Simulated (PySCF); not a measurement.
# The cost of calculations on C4H5ClO

C4H5ClO (SMILES O=C(Cl)C1CC1) has 11 atoms, and is taken here as neutral and with spin multiplicity 1. An NMR calculation at the B3LYP/pcSseg-2 level (293 basis functions) took 56 s in PySCF, on 1 thread of an Intel Xeon Platinum 8259CL (Cascade Lake). Every run below took under five minutes.

Neighbour distances: C–Cl 1.81 Å, C–O 1.18 Å, C–C 1.48 to 1.51 Å, C–H 1.09 Å. NMR calculations, computed with PySCF 2.14.0 (with in-house routines). Settings: pcSseg-2 (293 functions); density fitting. Each run used 1 thread of an Intel Xeon Platinum 8259CL (Cascade Lake).

| Method | Mean C shielding (ppm) | Mean H shielding (ppm) | HOMO–LUMO gap (eV) | Wall time |
| --- | --- | --- | --- | --- |
| B97-D | 118.7 | 29.99 | 4.95 | 91 s |
| KT3 | 124.0 | 29.96 | 5.05 | 1.7 min |
| B3LYP | 118.2 | 30.02 | 6.90 | 56 s |
| PBE0 | 123.9 | 29.88 | 7.41 | 65 s |
| mPW1PW91 | 123.0 | 29.93 | 7.42 | 60 s |

At the same numerical settings on the same kind of machine, PBE0 took about 0.71 times as long as B97-D. A ratio under one can come from fewer iterations or a quieter host.

Each time is the wall time of a single run on a shared host, where other jobs can slow it. Results belong to these settings; their convergence is not shown here.
